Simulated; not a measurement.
# Si3H6Cl at 3 levels of theory: results, times and hardware

Si3H6Cl (SMILES [SiH3][SiH]1[SiH2][Cl+]1) has 10 atoms, and is taken here with a charge of +1 and with spin multiplicity 1. A run at the CCSD(T)/def2-SVP level (102 basis functions) finished in 5.1 s, on 2 threads of an Intel Xeon Platinum 8375C (Ice Lake). Every run below took under a minute.

Neighbour distances: Si–Cl 2.24 to 2.31 Å, Si–Si 2.29 to 2.36 Å, Si–H 1.48 to 1.49 Å. Single points, run with an electronic-structure code. Hardware for each run: 2 threads of an Intel Xeon Platinum 8375C (Ice Lake).

| Method | Basis | Energy (hartree) | Correlation energy (hartree) | HOMO–LUMO gap (eV) | Wall time | Notes |
| --- | --- | --- | --- | --- | --- | --- |
| PBE0 | def2-TZVPD (229 functions) | −1331.54788 | – | 6.42 | 10 s | also forces |
| MP2 | def2-TZVPP (252 functions) | −1330.13553 | −0.53764 | – | 7.5 s | 20 frozen orbitals |
| CCSD(T) | def2-SVP (102 functions) | −1329.62222 | −0.49574 | – | 5.1 s | 20 frozen orbitals |

No ratio to PBE0/def2-TZVPD is drawn for MP2/def2-TZVPP or CCSD(T)/def2-SVP, since the runs differ in settings.

The CCSD(T)/def2-SVP run was launched with `dft run input.yaml --threads 2 --pin off --max-ram 4350MiB --events-out events.jsonl --progress --plain --runs-dir runs`.

Times are wall-clock times, each measured once on a shared host, where other jobs can slow it. The program was a development build of December 2026, and later builds may differ in speed. Unless noted, its times include a search for a lower state from other starts. The results hold for the settings shown, and need not be converged.
